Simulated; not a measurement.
# What PBE and r²SCAN cost for TiPdSe4

The system is a crystal of composition TiPdSe4. A run at the r²SCAN level (6 atoms, 6×8×6 k mesh) finished in 2.7 min, on 1 thread of an Arm Neoverse V1.

Cell: 6 atoms, space group P2/m, edges of 6.099, 3.635 and 6.612 Å, angles of 90°, 89.9° and 90°, 24.43 Å³ per atom. Single points with forces and stress, computed with an electronic-structure code. Settings: a 6×8×6 k mesh; no spin polarisation. Each run used 1 thread of an Arm Neoverse V1.

| Method | Basis | Gap (eV) | Pressure (GPa) | Largest force (eV/Å) | Wall time | Notes |
| --- | --- | --- | --- | --- | --- | --- |
| PBE | PAW, 420 eV | none | 0.0 | 0.003 | 3.9 min | also bands on a path, DOS, Bader charges and populations |
| r²SCAN | PAW, 500 eV | none | −1.3 | 0.205 | 2.7 min |  |

No cost ratio is given, since the runs differ in settings.

The r²SCAN run was launched with `dft run input.yaml --threads 1 --pin off --max-ram 2560MiB --backend cpu --events-out ev --progress --plain --runs-dir out`.

Each time is the wall time of a single run on a host shared with other jobs, which makes it rough. The times of the program are those of a development build of December 2026. Results belong to these settings; their convergence is not shown here.
